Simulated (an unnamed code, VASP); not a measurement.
# Be2P: results and run times by method

The system is a crystal of composition Be2P. A run at the r²SCAN level (3 atoms, 9×9×9 k mesh) took 20 s in the unnamed code, on 1 thread of an Arm Neoverse V2, building on an earlier run.

Cell: 3 atoms, space group Fm-3m, edges of 3.609 Å, angles of 60°, 11.08 Å³ per atom. Single point, run with VASP 6.6.1. Settings: plane waves to 600 eV with PAW (Be, P); a 12×12×12 k mesh; no spin polarisation; PBE. Result: no gap, pressure 5.0 GPa.

Another cell: 3 atoms, space group Fm-3m, edges of 3.445 Å, angles of 60°, 9.64 Å³ per atom. Single point with forces, stress, bands on a path, DOS, Bader charges, populations and fields on a grid, run with the unnamed code. Settings: plane waves to 500 eV with PAW; a 9×9×9 k mesh; no spin polarisation; started from an earlier run. r²SCAN took 20 s on 1 thread of an Arm Neoverse V2. Result: no gap, pressure 26.9 GPa.

The r²SCAN run was launched with `dft run input.yaml --threads 1 --pin off --max-ram 2560MiB --backend cpu --events-out ev --progress --plain --runs-dir out`.

Times are wall-clock times, each measured once on a host shared with other jobs, which makes it rough. The times of the unnamed code are those of a development build of December 2026. Results belong to these settings; their convergence is not shown here.
